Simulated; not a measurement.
# The cost of calculations on C4HO

C4HO (SMILES [CH+]=C=C=C=O) has 6 atoms, and is taken here with a charge of +1 and with spin multiplicity 1. A run at the CCSD(T)/def2-TZVP level (161 basis functions) took 27 s, on 2 threads of an Arm Neoverse V1. Every run below took under a minute.

Neighbour distances: C–O 1.13 Å, C–C 1.25 to 1.30 Å, C–H 1.06 Å. Single points, computed with an electronic-structure code. Each run used 2 threads of an Arm Neoverse V1.
- r²SCAN-D4 (def2-SVP, 75 functions; no search from other starts): 14 s; energy −227.44043 hartree
- HF (STO-3G, 26 functions): 1.1 s; energy −223.55723 hartree

No ratio is drawn from the two times, since the runs differ in settings.

Another geometry was used too. Neighbour distances: C–O 1.16 Å, C–C 1.27 to 1.32 Å, C–H 1.09 Å. Single point, computed with an electronic-structure code. Settings: def2-TZVP (161 functions). CCSD(T) (5 frozen orbitals) took 27 s on 2 threads of an Arm Neoverse V1. Result: energy −227.35237 hartree, correlation energy −0.84142 hartree.

Neighbour distances: C–O 1.16 Å, C–C 1.27 to 1.32 Å, C–H 1.09 Å. Single point, run with an electronic-structure code. Settings: def2-TZVPD (196 functions). PBE0 took 3.9 s on 2 threads of an Arm Neoverse V1. Result: energy −227.55356 hartree.

The CCSD(T)/def2-TZVP run was launched with `dft run input.yaml --threads 2 --pin off --max-ram 4350MiB --events-out events.jsonl --progress --plain --runs-dir runs`.

Times are wall-clock times, each measured once on a host shared with other jobs, which makes it rough. The times of the program are those of a development build of December 2026. Unless noted, its times include a search for a lower state from other starts. Results belong to these settings; their convergence is not shown here.
